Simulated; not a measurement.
The cost of calculations on CH6OSSi2

CH6OSSi2 (SMILES C1O[SiH2][SiH2]S1) has 11 atoms, and is taken here as neutral and with spin multiplicity 1. A run at the CCSD(T)/def2-TZVPP level (272 basis functions) needed 2.5 min, on 4 threads of an Arm Neoverse V2.

Neighbour distances include: Si–S 2.14 Å, Si–Si 2.34 Å, C–S 1.85 Å, Si–O 1.66 Å. Single points, run with an electronic-structure code. Hardware for each run: 4 threads of an Arm Neoverse V2.

Method     Basis                       Energy (hartree)  Correlation energy (hartree)  HOMO–LUMO gap (eV)  Dipole (D)  Wall time  Notes
LDA        def2-TZVPP (272 functions)  −1089.63424       –                             4.22                –           1.4 s
revPBE-D4  def2-TZVPP (272 functions)  −1094.04519       –                             4.41                –           2.2 s
B97M-V     def2-TZVPP (272 functions)  −1093.97485       –                             4.86                –           10 s
r²SCAN-D4  def2-TZVPP (272 functions)  −1094.10818       –                             4.88                1.09        5.5 s      also forces
BHLYP-D4   def2-TZVPP (272 functions)  −1094.19586       –                             8.33                –           3.6 s
HSE06-D4   def2-TZVPP (272 functions)  −1093.71751       –                             5.60                –           3.6 s
PBE0-D4    def2-TZVPP (272 functions)  −1093.74448       –                             6.37                –           3.6 s
B2PLYP     def2-TZVPP (272 functions)  −1093.78811       –                             –                   –           5.5 s      17 frozen orbitals
MP2        def2-QZVPP (504 functions)  −1092.66727       −0.88086                      –                   –           22 s       17 frozen orbitals
RPA@PBE    def2-TZVPP (272 functions)  −1093.07275       −1.39472                      –                   –           5.5 s      17 frozen orbitals
CCSD(T)    def2-TZVPP (272 functions)  −1092.66133       −0.90953                      –                   –           2.5 min    17 frozen orbitals

With matching settings and hardware, B2PLYP/def2-TZVPP took about 3.9 times as long as LDA/def2-TZVPP, RPA@PBE/def2-TZVPP about 3.9 times and CCSD(T)/def2-TZVPP about 110 times. No ratio to LDA/def2-TZVPP is drawn for r²SCAN-D4/def2-TZVPP or MP2/def2-QZVPP, since the runs differ in settings.

The CCSD(T)/def2-TZVPP run was launched with:
    dft run in.yaml --threads 4 --pin off --events-out ev --progress --plain --max-ram 10444MiB

Each time is the wall time of a single run on a host shared with other jobs, which makes it rough. The times of the program are those of a development build of December 2026. Unless noted, its times include a search for a lower state from other starts. The results hold for the settings shown, and need not be converged.
